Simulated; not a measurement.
# Timings for C4H4ClF3O: r²SCAN, CCSD(T) and more

C4H4ClF3O (SMILES FC(F)(F)C1OCC1Cl) has 13 atoms, and is taken here as neutral and with spin multiplicity 1. A run at the CCSD(T)/def2-SVP level (150 basis functions) finished in 2.6 min, on 2 threads of an Intel Xeon at 2.5 GHz (Skylake/Cascade Lake). Every run below took under five minutes.

Neighbour distances include: C–Cl 1.77 Å, C–F 1.33 to 1.34 Å, C–O 1.41 to 1.43 Å, C–C 1.52 to 1.53 Å. Single points, computed with an electronic-structure code. Each run used 2 threads of an Intel Xeon at 2.5 GHz (Skylake/Cascade Lake).
- MP2 (def2-TZVPP, 346 functions; 13 frozen orbitals): 45 s; energy −988.49437 hartree, correlation energy −1.80739 hartree
- CCSD(T) (def2-SVP, 150 functions; 13 frozen orbitals): 2.6 min; energy −987.37053 hartree, correlation energy −1.48126 hartree

No ratio is drawn from the two times, since the runs differ in settings.

Another geometry was used too. Neighbour distances include: C–Cl 1.77 Å, C–F 1.33 to 1.34 Å, C–O 1.42 to 1.43 Å, C–C 1.53 to 1.54 Å. Single point, run with an electronic-structure code. Settings: def2-SVP (150 functions); no search from other starts. r²SCAN-D4 took 6.0 s on 2 threads of an Intel Xeon at 2.5 GHz (Skylake/Cascade Lake). Result: energy −988.93036 hartree, HOMO–LUMO gap 6.81 eV.

The CCSD(T)/def2-SVP run was launched with `dft run input.yaml --threads 2 --pin off --max-ram 5220MiB --events-out events.jsonl --progress --plain --runs-dir runs`.

Each time is the wall time of a single run on a host shared with other jobs, which makes it rough. The times of the program are those of a development build of December 2026. Unless noted, its times include a search for a lower state from other starts. Results belong to these settings; their convergence is not shown here.
